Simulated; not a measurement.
# The cost of calculations on TmN

The system is a crystal of composition TmN. A run at the r²SCAN+U level (4 atoms, 6×6×4 k mesh) needed 7.1 min, on 4 threads of an Arm Neoverse N1.

Cell: 4 atoms, space group P6_3/mmc, edges of 3.642, 3.642 and 5.076 Å, angles of 90°, 90° and 120°, 14.58 Å³ per atom. Single points with forces and stress, run with an electronic-structure code. Settings: spin-polarised.
- LDA+U (plane waves to 420 eV with PAW; 6×6×4 mesh; U = 6 eV on Tm; also populations and fields on a grid): 59 s on 4 threads of an Arm Neoverse V2; no gap, pressure −8.9 GPa, net moment 4.01 μB
- PBE (plane waves to 420 eV with PAW; 8×8×5 mesh): 44 s on 2 threads of an Intel Xeon Platinum 8259CL (Cascade Lake); no gap, pressure 0.3 GPa, net moment 3.86 μB
- r²SCAN+U (plane waves to 500 eV with PAW; 6×6×4 mesh; U = 1 eV on Tm; also populations and fields on a grid): 7.1 min on 4 threads of an Arm Neoverse N1; no gap, pressure −2.9 GPa, net moment 4.00 μB

No ratio to PBE is drawn for r²SCAN+U, since the runs differ in hardware and settings.

The r²SCAN+U run was launched with `dft run input.yaml --threads 4 --pin off --max-ram 6144MiB --backend cpu --events-out ev --progress --plain --runs-dir out`.

Each time is the wall time of a single run on a host shared with other jobs, which makes it rough. The times of the program are those of a development build of December 2026. With spin, its times can include a search for a lower state. Some runs may not have reached the lowest state. The results hold for the settings shown, and need not be converged.
